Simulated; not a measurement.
# The cost of calculations on C6H2N2Se

C6H2N2Se (SMILES C#CC#Cc1ncn[se]1) has 11 atoms, and is taken here as neutral and with spin multiplicity 1. A run at the r²SCAN-D4/def2-SVP level (154 basis functions) finished in 2.5 s, on 4 threads of an Arm Neoverse V1. Every run below took under ten seconds.

Neighbour distances include: N–Se 1.77 Å, C–Se 1.93 Å, C–N 1.30 to 1.34 Å, C–C 1.21 to 1.38 Å. Single points, run with an electronic-structure code. Hardware for each run: 4 threads of an Arm Neoverse V1.

| Method | Basis | Energy (hartree) | Wall time | Notes |
| --- | --- | --- | --- | --- |
| r²SCAN-D4 | def2-SVP (154 functions) | −2740.00917 | 2.5 s | no search from other starts |
| HF | STO-3G (60 functions) | −2706.42019 | 0.38 s |  |

No ratio is drawn from the two times, since the runs differ in settings.

The r²SCAN-D4/def2-SVP run was launched with `dft run input.yaml --threads 4 --pin off --max-ram 7830MiB --events-out events.jsonl --progress --plain --runs-dir runs`.

Each time is the wall time of a single run on a host shared with other jobs, which makes it rough. The program was a development build of December 2026, and later builds may differ in speed. Unless noted, its times include a search for a lower state from other starts. Results belong to these settings; their convergence is not shown here.
